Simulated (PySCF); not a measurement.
# How long does PBE0 take for C7H20BP?

C7H20BP (SMILES [BH3-][PH+](CCC)C(C)(C)C) has 29 atoms, and is taken here as neutral and with spin multiplicity 1. An NMR calculation at the PBE0/pcSseg-1 level (260 basis functions) needed 78 s in PySCF, on 1 thread of an Intel Xeon Platinum 8488C (Sapphire Rapids). Every run below took under five minutes.

Neighbour distances include: C–P 1.83 to 1.86 Å, B–P 1.92 Å, C–C 1.52 to 1.53 Å, P–H 1.42 Å. NMR calculations, run with PySCF 2.14.0 (with in-house routines). Settings: pcSseg-1 (260 functions); density fitting. Each one ran with 1 thread of an Intel Xeon Platinum 8488C (Sapphire Rapids).
- B97-2: 74 s; mean C shielding 158.8 ppm, mean H shielding 30.11 ppm, HOMO–LUMO gap 8.27 eV
- PBE0 (continuum solvent, tetrahydrofuran): 78 s; mean C shielding 160.0 ppm, mean H shielding 29.99 ppm, HOMO–LUMO gap 8.96 eV

No ratio is drawn from the two times, since the runs differ in settings.

Times are wall-clock times, each measured once on a host shared with other jobs, which makes it rough. The results hold for the settings shown, and need not be converged.
